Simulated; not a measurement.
# CFLiO at 2 levels of theory: results, times and hardware

CFLiO (SMILES O=[C+][Li-][F]) has 4 atoms, and is taken here as neutral and with spin multiplicity 3, which need not be its ground state. A run at the PBE0/def2-TZVPD level (134 basis functions) finished in 12 s, on 1 thread of an Arm Neoverse V2. Every run below took under a minute.

Neighbour distances: C–O 1.12 Å, Li–F 1.54 Å, Li–C 2.22 Å. Single point, computed with an electronic-structure code. Settings: def2-TZVPD (134 functions); unrestricted. PBE0 took 12 s on 1 thread of an Arm Neoverse V2. Result: energy −220.37218 hartree.

Another geometry was used too. Neighbour distances: C–O 1.12 Å, Li–F 1.53 Å, Li–C 2.21 Å. Single point, run with an electronic-structure code. Settings: def2-SVP (51 functions); unrestricted; no search from other starts. r²SCAN-D4 took 15 s on 1 thread of an Arm Neoverse V2. Result: energy −220.24437 hartree.

The PBE0/def2-TZVPD run was launched with `dft run input.yaml --threads 1 --pin off --max-ram 2610MiB --events-out events.jsonl --progress --plain --runs-dir runs`.

Each time is the wall time of a single run on a shared host, where other jobs can slow it. The times of the program are those of a development build of December 2026. Unless noted, its times include a search for a lower state from other starts. The results hold for the settings shown, and need not be converged.
